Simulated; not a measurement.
# The cost of calculations on HfCl6

The system is a crystal of composition HfCl6. A run at the r²SCAN level (7 atoms, 6×6×4 k mesh) took 17 s, on 1 thread of an AMD EPYC 9R45 (Zen 5). Every run below took under five minutes.

Cell: 7 atoms, space group P3m1, edges of 7.761, 7.761 and 6.839 Å, angles of 90°, 90° and 120°, 50.96 Å³ per atom. Single points with forces and stress, computed with an electronic-structure code. Settings: a 6×6×4 k mesh; no spin polarisation. Each run used 1 thread of an AMD EPYC 9R45 (Zen 5).
- PBE (plane waves to 420 eV with PAW; also bands on a path, DOS, Bader charges and populations): 97 s; gap 2.73 eV, pressure 0.0 GPa, largest force 0.003 eV/Å
- r²SCAN (plane waves to 500 eV with PAW): 17 s; gap 3.14 eV, pressure −0.5 GPa, largest force 0.239 eV/Å

No cost ratio is given, since the runs differ in settings.

The r²SCAN run was launched with `dft run input.yaml --threads 1 --pin off --max-ram 2560MiB --backend cpu --events-out ev --progress --plain --runs-dir out`.

Each time is the wall time of a single run on a host shared with other jobs, which makes it rough. The times of the program are those of a development build of December 2026. Gaps are read on the k mesh, which can miss the band edges. Results belong to these settings; their convergence is not shown here.
